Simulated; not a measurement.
# CaMg at 2 levels of theory: results, times and hardware

The system is a crystal of composition CaMg. A relaxation of cell and atoms at the r²SCAN level (2 atoms, 12×12×12 k mesh) needed 26 s, on 2 threads of an AMD EPYC 7R43 (Zen 3). Every run below took under five minutes.

Starting cell: 2 atoms, space group R-3m, edges of 6.034 Å, angles of 35.3°, 32.74 Å³ per atom. Relaxations of cell and atoms, run with an electronic-structure code. Settings: no spin polarisation.

| Method | Basis | k mesh | Relaxed volume (Å³/atom) | Gap (eV) | Wall time | Hardware | Notes |
| --- | --- | --- | --- | --- | --- | --- | --- |
| LDA | PAW, 420 eV | 15×15×15 | 30.20 | none | 91 s | 1 thread, Arm Neoverse V1 | also fields on a grid |
| r²SCAN | PAW, 500 eV | 12×12×12 | 32.98 | none | 26 s | 2 threads, AMD EPYC 7R43 (Zen 3) |  |

No ratio is drawn from the two times, since the runs differ in hardware and settings.

The r²SCAN run was launched with `dft run input.yaml --threads 2 --pin off --max-ram 6144MiB --backend cpu --events-out ev --progress --plain --runs-dir out`.

Each time is the wall time of a single run on a host shared with other jobs, which makes it rough. The times of the program are those of a development build of December 2026. Results belong to these settings; their convergence is not shown here.
